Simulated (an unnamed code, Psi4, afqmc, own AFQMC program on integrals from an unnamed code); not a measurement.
# What PBE and full CI cost for SiH

SiH has 2 atoms, and is taken here as neutral and with spin multiplicity 2. A run at the full CI/cc-pVTZ level (48 basis functions) needed 48 s in the unnamed code, on 1 thread of an Arm Neoverse V1.

Neighbour distances: Si–H 1.50 Å. Single points, computed with the unnamed code.

| Method | Basis | Energy (hartree) | Correlation energy (hartree) | Wall time | Hardware | Notes |
| --- | --- | --- | --- | --- | --- | --- |
| PBE | cc-pVTZ (48 functions) | −289.83962 | – | 0.81 s | 1 thread, Arm Neoverse V1 | unrestricted |
| revPBE | cc-pVTZ (48 functions) | −289.93522 | – | 0.81 s | 1 thread, Arm Neoverse V1 | unrestricted |
| r²SCAN | cc-pVTZ (48 functions) | −289.96018 | – | 2.9 s | 1 thread, Arm Neoverse V1 | unrestricted |
| HF | cc-pVTZ (48 functions) | −289.43882 | – | 0.60 s | 1 thread, Arm Neoverse V1 | unrestricted |
| B3LYP | cc-pVTZ (48 functions) | −290.01685 | – | 0.81 s | 1 thread, Arm Neoverse V1 | unrestricted |
| PBE0 | cc-pVTZ (48 functions) | −289.86781 | – | 0.69 s | 1 thread, Arm Neoverse V1 | unrestricted |
| ωB97M-V | cc-pVTZ (48 functions) | −289.96929 | – | 2.0 s | 1 thread, Arm Neoverse V1 | unrestricted |
| B2PLYP | cc-pVTZ (48 functions) | −289.87255 | – | 0.84 s | 1 thread, Arm Neoverse V1 | 5 frozen orbitals; unrestricted |
| RPA@PBE | cc-pVTZ (48 functions) | −289.62164 | −0.19221 | 1.3 s | 1 thread, Arm Neoverse V1 | 5 frozen orbitals; unrestricted |
| MRCISD+Q(3,3) | 6-31G (15 functions) | −289.44010 | – | 0.87 s | 1 thread, Arm Neoverse V1 | restricted open-shell |
| CCSD(T) | cc-pVTZ (48 functions) | −289.54628 | −0.11240 | 0.87 s | 1 thread, Arm Neoverse V1 | 5 frozen orbitals; restricted open-shell |
| CCSD(T) | cc-pVQZ (89 functions) | −289.55351 | −0.11676 | 14 s | 1 thread, AMD EPYC 7R13 (Zen 3) | 5 frozen orbitals; restricted open-shell; also forces |
| CCSDT | cc-pVTZ (48 functions) | −289.54705 | −0.11317 | 3.6 s | 1 thread, Arm Neoverse V1 | 5 frozen orbitals; restricted open-shell |
| CCSDT(Q) | 6-31G (15 functions) | −289.43622 | −0.04473 | 1.4 s | 1 thread, Arm Neoverse V1 | 5 frozen orbitals; unrestricted |
| CCSDT(Q) | cc-pVQZ (89 functions) | −289.55435 | −0.11761 | 8.0 s | 1 × NVIDIA H100 + 2 threads, AMD EPYC 7R13 (Zen 3) | 5 frozen orbitals; restricted open-shell |
| full CI | cc-pVTZ (48 functions) | −289.54715 | – | 48 s | 1 thread, Arm Neoverse V1 | 5 frozen orbitals; restricted open-shell |

No ratio to PBE/cc-pVTZ is drawn for the higher levels, because of different hardware or settings or searches for a lower state. CCSDT(Q)/cc-pVQZ lies 0.84 millihartree below CCSD(T)/cc-pVQZ.

Neighbour distances at the start: Si–H 1.53 Å. Geometry optimisations, run with the unnamed code. Settings: def2-TZVPP (56 functions); unrestricted. Hardware for each run: 1 thread of an Arm Neoverse N1.

| Method | Energy (hartree) | Correlation energy (hartree) | Dipole (D) | Wall time | Notes |
| --- | --- | --- | --- | --- | --- |
| PBE-D4 | −289.83764 | – | 0.08 | 4.9 s |  |
| r²SCAN-D4 | −289.95632 | – | 0.16 | 17 s |  |
| B3LYP-D4 | −290.01437 | – | 0.06 | 5.6 s |  |
| B2PLYP | −289.86846 | – | – | 12 s | 5 frozen orbitals |
| MP2 | −289.51420 | −0.08013 | – | 4.9 s | 5 frozen orbitals |

No ratio to PBE-D4 is drawn for the higher levels, because of different settings or possibly different numbers of steps.

Neighbour distances: Si–H 1.53 Å. Single point, computed with afqmc (an in-house AFQMC program). Settings: cc-pVTZ (48 functions); unrestricted; 5 correlated electrons; integrals made beforehand. AFQMC/HF (phaseless, with the HF trial state; statistical error 0.64 millihartree) result: energy −289.54506 hartree.

Neighbour distances: Si–H 1.53 Å. Single points, run with Psi4 1.11. Settings: def2-TZVPPD (65 functions); unrestricted. Each run used 1 thread of an Intel Xeon at 2.5 GHz (Skylake/Cascade Lake).

| Method | Energy (hartree) | Correlation energy (hartree) | Dipole (D) | Notes |
| --- | --- | --- | --- | --- |
| PBE | −289.83737 | – | 0.09 |  |
| r²SCAN | −289.95637 | – | 0.15 |  |
| HF | −289.43432 | – | 0.21 |  |
| ωB97M-V | −289.96583 | – | 0.00 |  |
| DSD-PBEP86 | −289.70444 | – | – | 5 frozen orbitals; density fitting for correlation |
| MP2 | −289.51533 | −0.08101 | – | 5 frozen orbitals |
| MP3 | −289.53319 | −0.09887 | – | 5 frozen orbitals |
| CCSD(T) | −289.54263 | −0.10830 | – | 5 frozen orbitals |

MP2 gives 75 % of the correlation energy of CCSD(T).

The full CI/cc-pVTZ run was launched with `dft run in.yaml --threads 1 --pin off --events-out ev --progress --plain --max-ram 2393MiB`.

Each time is the wall time of a single run on a shared host, where other jobs can slow it. Other jobs may have used the GPU too. The times of the unnamed code are those of a development build of December 2026. Unless noted, its times include a search for a lower state from other starts. The results hold for the settings shown, and need not be converged.
